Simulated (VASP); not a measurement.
# How long does r²SCANh take for SnSi10O24?

The system is a supercell of composition SnSi10O24 with a charge of −4 per cell. A run at the r²SCANh level (35 atoms, 1×1×1 k mesh) took 3.0 min in VASP, on one NVIDIA H100 GPU and 1 MPI rank on an AMD EPYC 7R13 (Zen 3). Every run below took under five minutes.

Cell: 35 atoms, edges of 7.454, 7.454 and 10.042 Å, angles of 70.3°, 70.3° and 71.4°, 13.75 Å³ per atom. Single points with forces and stress, run with VASP 6.6.1. Settings: a 1×1×1 k mesh; no spin polarisation. Hardware for each run: one NVIDIA H100 GPU and 1 MPI rank on an AMD EPYC 7R13 (Zen 3).

| Method | Basis | Largest force (eV/Å) | Wall time | Notes |
| --- | --- | --- | --- | --- |
| PBE | PAW (O, Si, Sn_d), 520 eV | 0.162 | 32 s | also fields on a grid |
| r²SCANh | PAW (O, Si, Sn_d), 580 eV | 0.675 | 3.0 min | PRECFOCK = Fast |

No cost ratio is given, since the runs differ in settings. The time of r²SCANh includes a first step with PBE, which took 34 s. A busy host probably lengthened the runs of PBE and r²SCANh.

Each step of the r²SCANh run was launched with `mpirun -np 1 vasp_gam > vasp.out`.

Times are wall-clock times, each measured once on a shared host, where other jobs can slow it. Other jobs may have used the GPU too. The 1×1×1 mesh is coarse, and a denser one would cost more. Results belong to these settings; their convergence is not shown here.
